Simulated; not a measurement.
# Timings for SiPNH4O: BLYP, CCSD(T) and more

SiPNH4O (SMILES O[SiH]1NP1) has 8 atoms, and is taken here as neutral and with spin multiplicity 1. A run at the CCSD(T)/def2-TZVPP level (202 basis functions) finished in 66 s, on 2 threads of an Arm Neoverse V1. Every run below took under five minutes.

Neighbour distances include: Si–P 2.19 Å, Si–O 1.63 Å, P–N 1.79 Å, Si–N 1.69 Å. Single points, run with an electronic-structure code. Hardware for each run: 2 threads of an Arm Neoverse V1.

| Method | Basis | Energy (hartree) | Correlation energy (hartree) | HOMO–LUMO gap (eV) | Dipole (D) | Wall time | Notes |
| --- | --- | --- | --- | --- | --- | --- | --- |
| BLYP-D4 | def2-TZVPP (202 functions) | −763.33126 | – | 4.19 | – | 2.3 s |  |
| revPBE-D4 | def2-TZVPP (202 functions) | −763.20278 | – | 4.26 | – | 2.3 s |  |
| B97M-V | def2-TZVPP (202 functions) | −763.15890 | – | 4.72 | – | 10 s |  |
| r²SCAN-D4 | def2-TZVPP (202 functions) | −763.23502 | – | 4.71 | 1.05 | 6.0 s | also forces |
| HSE06-D4 | def2-TZVPP (202 functions) | −762.94243 | – | 5.51 | – | 3.7 s |  |
| PBE0-D4 | def2-TZVPP (202 functions) | −762.96225 | – | 6.29 | – | 3.4 s |  |
| r²SCANh-D4 | def2-TZVPP (202 functions) | −763.22309 | – | 5.47 | – | 6.5 s |  |
| B2PLYP | def2-TZVPP (202 functions) | −763.01624 | – | – | – | 6.0 s | 12 frozen orbitals |
| MP2 | def2-QZVPP (374 functions) | −762.23102 | −0.77123 | – | – | 19 s | 12 frozen orbitals |
| RPA@PBE | def2-TZVPP (202 functions) | −762.54302 | −1.16402 | – | – | 6.0 s | 12 frozen orbitals |
| CCSD(T) | def2-TZVPP (202 functions) | −762.21115 | −0.77713 | – | – | 66 s | 12 frozen orbitals |

At the same numerical settings on the same kind of machine, B2PLYP/def2-TZVPP took about 2.7 times as long as BLYP-D4/def2-TZVPP, RPA@PBE/def2-TZVPP about 2.7 times and CCSD(T)/def2-TZVPP about 29 times. No ratio to BLYP-D4/def2-TZVPP is drawn for r²SCAN-D4/def2-TZVPP or MP2/def2-QZVPP, since the runs differ in settings.

The CCSD(T)/def2-TZVPP run was launched with `dft run in.yaml --threads 2 --pin off --events-out ev --progress --plain --max-ram 4352MiB`.

Each time is the wall time of a single run on a host shared with other jobs, which makes it rough. The program was a development build of December 2026, and later builds may differ in speed. Unless noted, its times include a search for a lower state from other starts. Results belong to these settings; their convergence is not shown here.
